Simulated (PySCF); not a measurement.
# C6H12N at 2 levels of theory: results, times and hardware

C6H12N (SMILES CC1CCC[N-]C1) has 19 atoms, and is taken here with a charge of −1 and with spin multiplicity 1. An NMR calculation at the PBE0/pcSseg-1 level (179 basis functions) took 22 s in PySCF, on 1 thread of an Arm Neoverse V1.

Neighbour distances: C–N 1.41 Å, C–C 1.52 to 1.55 Å, C–H 1.10 to 1.15 Å. NMR calculation, computed with PySCF 2.14.0 (with in-house routines). Settings: pcSseg-1 (179 functions); density fitting. PBE0 took 22 s on 1 thread of an Arm Neoverse V1. Result: mean C shielding 136.6 ppm, mean H shielding 29.70 ppm, HOMO–LUMO gap 4.01 eV.

The geometry is the same as above. Single point, computed with PySCF 2.14.0 (with in-house routines). Settings: ma-def2-SVP (186 functions); density fitting. ωB97X-D3(BJ) took 12 s on 1 thread of an Arm Neoverse V1. Result: energy −290.54123 hartree, HOMO–LUMO gap 5.83 eV.

Times are wall-clock times, each measured once on a shared host, where other jobs can slow it. The results hold for the settings shown, and need not be converged.
